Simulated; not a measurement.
# CoF3: results and run times by method

CoF3 has 4 atoms, and is taken here as neutral and with spin multiplicity 3, which need not be its ground state. A run at the CCSD(T)/def2-TZVP level (138 basis functions) finished in 3.1 min, on 2 threads of an Intel Xeon 6975P-C (Granite Rapids), building on an earlier run.

Neighbour distances: Co–F 1.70 Å. Single points, run with an electronic-structure code. Settings: def2-TZVP (138 functions); unrestricted; no search from other starts; started from an earlier run. Each one ran with 2 threads of an Intel Xeon 6975P-C (Granite Rapids).

| Method | Energy (hartree) | Correlation energy (hartree) | Wall time | Notes |
| --- | --- | --- | --- | --- |
| LDA | −1678.03729 | – | 2.3 s |  |
| PBE-D4 | −1681.97766 | – | 4.8 s |  |
| B97M-V | −1682.06604 | – | 17 s |  |
| r²SCAN-D4 | −1682.35114 | – | 20 s |  |
| HF | −1679.82202 | – | 5.5 s |  |
| HSE06-D4 | −1681.92398 | – | 7.5 s |  |
| PBE0-D4 | −1681.94098 | – | 8.0 s |  |
| ωB97M-V | −1682.29984 | – | 28 s |  |
| B2PLYP | −1682.08343 | – | 11 s | 8 frozen orbitals |
| RPA@PBE | −1681.59851 | −1.98962 | 12 s | 8 frozen orbitals |
| CCSD(T) | −1681.12126 | −1.29922 | 3.1 min | 8 frozen orbitals |

No ratio to PBE-D4 is drawn for the higher levels, because of different settings or a start from an earlier run. ⟨S²⟩ of the unrestricted determinant reaches 2.76, against 2.00 for a pure spin state. The T1 diagnostic reaches 0.056, so coupled cluster is less dependable here than usual.

Neighbour distances at the start: Co–F 1.72 to 1.74 Å. Geometry optimisations, computed with an electronic-structure code. Settings: x2c-TZVPPall (157 functions); unrestricted.

| Method | Energy (hartree) | Dipole (D) | Wall time | Hardware |
| --- | --- | --- | --- | --- |
| LDA | −1688.74736 | 1.32 | 55 s | 4 threads, Arm Neoverse N1 |
| r²SCAN | −1693.13591 | 1.14 | 10 min | 4 threads, Arm Neoverse V1 |
| PBE0 | −1692.73128 | 1.21 | 10 min | 4 threads, Arm Neoverse N1 |

No ratio to LDA is drawn for r²SCAN or PBE0, because of different hardware or possibly different numbers of steps. ⟨S²⟩ of the unrestricted determinant reaches 2.49, against 2.00 for a pure spin state.

The CCSD(T)/def2-TZVP run was launched with `dft run in.yaml --threads 2 --pin off --events-out ev --progress --plain --max-ram 4352MiB`.

Times are wall-clock times, each measured once on a host shared with other jobs, which makes it rough. The times of the program are those of a development build of December 2026. Unless noted, its times include a search for a lower state from other starts. The results hold for the settings shown, and need not be converged.
